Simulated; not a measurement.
# How long does PBE0 take for Ge2H8O?

Ge2H8O has 11 atoms, and is taken here as neutral and with spin multiplicity 1. A geometry optimisation at the PBE0/def2-SVP level (118 basis functions) finished in 33 s, on 4 threads of an Arm Neoverse V2. Every run below took under a minute.

Neighbour distances at the start: Ge–O 1.78 Å, Ge–H 1.53 to 1.54 Å, O–H 0.96 Å. No bond of normal length joins GeH4O and GeH4, which come within 1.99 Å. Geometry optimisation, run with an electronic-structure code. Settings: def2-SVP (118 functions). PBE0 took 33 s on 4 threads of an Arm Neoverse V2. Result: energy −4232.82266 hartree, dipole 1.71 D.

Neighbour distances at the start: Ge–O 1.77 Å, Ge–H 1.53 to 1.54 Å, O–H 0.94 Å. No bond of normal length joins GeH4O and GeH4, which come within 2.02 Å. Geometry optimisation, computed with an electronic-structure code. Settings: def2-SVP (118 functions). HF took 32 s on 2 threads of an Arm Neoverse V1. Result: energy −4229.65482 hartree, dipole 1.64 D.

The PBE0 run was launched with `dft run input.yaml --threads 4 --pin off --max-ram 5120MiB --backend cpu --events-out ev --progress --plain --runs-dir out`.

Times are wall-clock times, each measured once on a host shared with other jobs, which makes it rough. The program was a development build of December 2026, and later builds may differ in speed. Unless noted, its times include a search for a lower state from other starts. The results hold for the settings shown, and need not be converged.
